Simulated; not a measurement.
Timings for Li2PtGa: PBE and r²SCAN

The system is a crystal of composition Li2PtGa. A relaxation of cell and atoms at the r²SCAN level (4 atoms, 14×14×14 k mesh) needed 1.7 min, on 1 thread of an Arm Neoverse V1.

Starting cell: 4 atoms, space group F-43m, edges of 4.246 Å, angles of 60°, 13.53 Å³ per atom. Relaxations of cell and atoms, computed with an electronic-structure code. Settings: a 14×14×14 k mesh; no spin polarisation. Each run used 1 thread of an Arm Neoverse V1.

Method  Basis        Relaxed volume (Å³/atom)  Gap (eV)  Wall time
PBE     PAW, 420 eV  13.97                     none      56 s
r²SCAN  PAW, 500 eV  13.60                     none      1.7 min

No cost ratio is given, since the runs differ in settings.

The r²SCAN run was launched with:
    dft run input.yaml --threads 1 --pin off --max-ram 2560MiB --backend cpu --events-out ev --progress --plain --runs-dir out

Each time is the wall time of a single run on a shared host, where other jobs can slow it. The times of the program are those of a development build of December 2026. Results belong to these settings; their convergence is not shown here.
